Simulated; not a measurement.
# CH4ClF: results and run times by method

CH4ClF (SMILES CF.Cl) has 7 atoms, and is taken here as neutral and with spin multiplicity 1. A run at the CCSD(T)/def2-TZVPPD level (196 basis functions) took 55 s, on 2 threads of an Arm Neoverse V2. Every run below took under a minute.

Neighbour distances: C–F 1.39 Å, Cl–H 1.29 Å, C–H 1.09 Å. No bond of normal length joins HCl and CH3F, which come within 1.94 Å. Single points, computed with an electronic-structure code. Each one ran with 2 threads of an Arm Neoverse V2.

| Method | Basis | Energy (hartree) | Correlation energy (hartree) | Wall time | Notes |
| --- | --- | --- | --- | --- | --- |
| PBE-D4 | def2-TZVPPD (196 functions) | −600.28648 | – | 1.9 s |  |
| revPBE-D4 | def2-TZVPPD (196 functions) | −600.50682 | – | 1.9 s |  |
| B97M-V | def2-TZVPPD (196 functions) | −600.47010 | – | 8.0 s |  |
| r²SCAN-D4 | def2-TZVPPD (196 functions) | −600.52722 | – | 3.9 s |  |
| HF | STO-3G (23 functions) | −592.31062 | – | 0.10 s |  |
| B3LYP-D4 | def2-TZVPPD (196 functions) | −600.65569 | – | 2.9 s |  |
| HSE06-D4 | def2-TZVPPD (196 functions) | −600.31546 | – | 2.8 s |  |
| ωB97M-V | def2-TZVPPD (196 functions) | −600.54686 | – | 8.0 s |  |
| B2PLYP | def2-TZVPPD (196 functions) | −600.40639 | – | 4.5 s | 7 frozen orbitals |
| MP2 | def2-QZVPPD (340 functions) | −599.92044 | −0.69682 | 13 s | 7 frozen orbitals |
| CCSD(T) | def2-TZVPPD (196 functions) | −599.90793 | −0.70252 | 55 s | 7 frozen orbitals |

On like hardware and at like settings, ωB97M-V/def2-TZVPPD took about 4.1 times as long as PBE-D4/def2-TZVPPD, B2PLYP/def2-TZVPPD about 2.3 times and CCSD(T)/def2-TZVPPD about 28 times. No ratio to PBE-D4/def2-TZVPPD is drawn for MP2/def2-QZVPPD, since the runs differ in settings.

The CCSD(T)/def2-TZVPPD run was launched with `dft run in.yaml --threads 2 --pin off --events-out ev --progress --plain --max-ram 5222MiB`.

Times are wall-clock times, each measured once on a host shared with other jobs, which makes it rough. The program was a development build of December 2026, and later builds may differ in speed. Unless noted, its times include a search for a lower state from other starts. Results belong to these settings; their convergence is not shown here.
